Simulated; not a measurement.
# What PBE and CCSD(T) cost for HSeSO

HSeSO has 4 atoms, and is taken here with a charge of −1 and with spin multiplicity 1. A run at the CCSD(T)/def2-TZVPPD level (165 basis functions) needed 79 s, on 2 threads of an Intel Xeon at 2.5 GHz. Every run below took under five minutes.

Neighbour distances: Se–S 2.14 Å, Se–O 1.87 Å, O–H 0.96 Å. Single points, run with an electronic-structure code. Settings: def2-TZVPPD (165 functions). Each run used 2 threads of an Intel Xeon at 2.5 GHz.
- PBE-D4: 4.9 s; energy −2875.07993 hartree
- r²SCAN-D4: 9.6 s; energy −2875.60106 hartree
- B3LYP-D4: 8.0 s; energy −2875.73599 hartree
- PBE0-D4: 9.0 s; energy −2875.17497 hartree, HOMO–LUMO gap 3.41 eV
- ωB97M-V: 16 s; energy −2875.49809 hartree
- CCSD(T) (15 frozen orbitals): 79 s; energy −2873.64167 hartree, correlation energy −0.75358 hartree

With matching settings and hardware, r²SCAN-D4 took about 2.0 times as long as PBE-D4, ωB97M-V about 3.3 times and CCSD(T) about 16 times.

The CCSD(T) run was launched with `dft run in.yaml --threads 2 --pin off --events-out ev --progress --plain --max-ram 4352MiB`.

Times are wall-clock times, each measured once on a shared host, where other jobs can slow it. The program was a development build of December 2026, and later builds may differ in speed. Unless noted, its times include a search for a lower state from other starts. The results hold for the settings shown, and need not be converged.
